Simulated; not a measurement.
# How long does CCSD(T) take for CH3NO2Si?

CH3NO2Si (SMILES O=C=N[SiH2]O) has 8 atoms, and is taken here as neutral and with spin multiplicity 1. A run at the CCSD(T)/def2-TZVPP level (208 basis functions) finished in 74 s, on 2 threads of an Intel Xeon Platinum 8259CL (Cascade Lake). Every run below took under five minutes.

Neighbour distances include: Si–O 1.63 Å, Si–N 1.71 Å, C–O 1.16 Å, C–N 1.19 Å. Single points, run with an electronic-structure code. Hardware for each run: 2 threads of an Intel Xeon Platinum 8259CL (Cascade Lake).

| Method | Basis | Energy (hartree) | Correlation energy (hartree) | HOMO–LUMO gap (eV) | Dipole (D) | Wall time | Notes |
| --- | --- | --- | --- | --- | --- | --- | --- |
| LDA | def2-TZVPP (208 functions) | −531.78666 | – | 6.14 | – | 1.5 s |  |
| BLYP-D4 | def2-TZVPP (208 functions) | −534.78281 | – | 6.24 | – | 2.4 s |  |
| B97M-V | def2-TZVPP (208 functions) | −534.68571 | – | 6.92 | – | 8.5 s |  |
| r²SCAN-D4 | def2-TZVPP (208 functions) | −534.66630 | – | 7.01 | 2.06 | 5.5 s | also forces |
| BHLYP-D4 | def2-TZVPP (208 functions) | −534.69329 | – | 10.71 | – | 3.6 s |  |
| HSE06-D4 | def2-TZVPP (208 functions) | −534.40648 | – | 7.78 | – | 4.0 s |  |
| PBE0-D4 | def2-TZVPP (208 functions) | −534.42447 | – | 8.55 | – | 3.5 s |  |
| PBE-QIDH | def2-TZVPP (208 functions) | −534.29992 | – | – | – | 6.5 s | 9 frozen orbitals |
| MP2 | def2-QZVPP (388 functions) | −533.96168 | −0.99422 | – | – | 21 s | 9 frozen orbitals |
| RPA@PBE | def2-TZVPP (208 functions) | −534.32046 | −1.43829 | – | – | 5.5 s | 9 frozen orbitals |
| CCSD(T) | def2-TZVPP (208 functions) | −533.92190 | −0.97487 | – | – | 74 s | 9 frozen orbitals |

On like hardware and at like settings, PBE-QIDH/def2-TZVPP took about 4.3 times as long as LDA/def2-TZVPP, RPA@PBE/def2-TZVPP about 3.7 times and CCSD(T)/def2-TZVPP about 49 times. No ratio to LDA/def2-TZVPP is drawn for r²SCAN-D4/def2-TZVPP or MP2/def2-QZVPP, since the runs differ in settings.

The CCSD(T)/def2-TZVPP run was launched with `dft run in.yaml --threads 2 --pin off --events-out ev --progress --plain --max-ram 4352MiB`.

Times are wall-clock times, each measured once on a shared host, where other jobs can slow it. The program was a development build of December 2026, and later builds may differ in speed. Unless noted, its times include a search for a lower state from other starts. Results belong to these settings; their convergence is not shown here.
